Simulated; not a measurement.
# C5H7BS at 2 levels of theory: results, times and hardware

C5H7BS (SMILES BC1C=CC=C1S) has 14 atoms, and is taken here as neutral and with spin multiplicity 1. A run at the r²SCAN-D4/def2-SVP level (137 basis functions) finished in 2.3 s, on 2 threads of an Intel Xeon Platinum 8375C (Ice Lake). Every run below took under ten seconds.

Neighbour distances include: C–S 1.76 Å, C–C 1.35 to 1.50 Å, B–C 1.59 Å, S–H 1.33 Å. Single points, computed with an electronic-structure code. Each run used 2 threads of an Intel Xeon Platinum 8375C (Ice Lake).

| Method | Basis | Energy (hartree) | HOMO–LUMO gap (eV) | Wall time | Notes |
| --- | --- | --- | --- | --- | --- |
| r²SCAN-D4 | def2-SVP (137 functions) | −617.27966 | 3.08 | 2.3 s | no search from other starts |
| HF | STO-3G (46 functions) | −608.57293 | – | 0.36 s |  |

No ratio is drawn from the two times, since the runs differ in settings.

The r²SCAN-D4/def2-SVP run was launched with `dft run input.yaml --threads 2 --pin off --max-ram 5220MiB --events-out events.jsonl --progress --plain --runs-dir runs`.

Each time is the wall time of a single run on a shared host, where other jobs can slow it. The program was a development build of December 2026, and later builds may differ in speed. Unless noted, its times include a search for a lower state from other starts. Results belong to these settings; their convergence is not shown here.
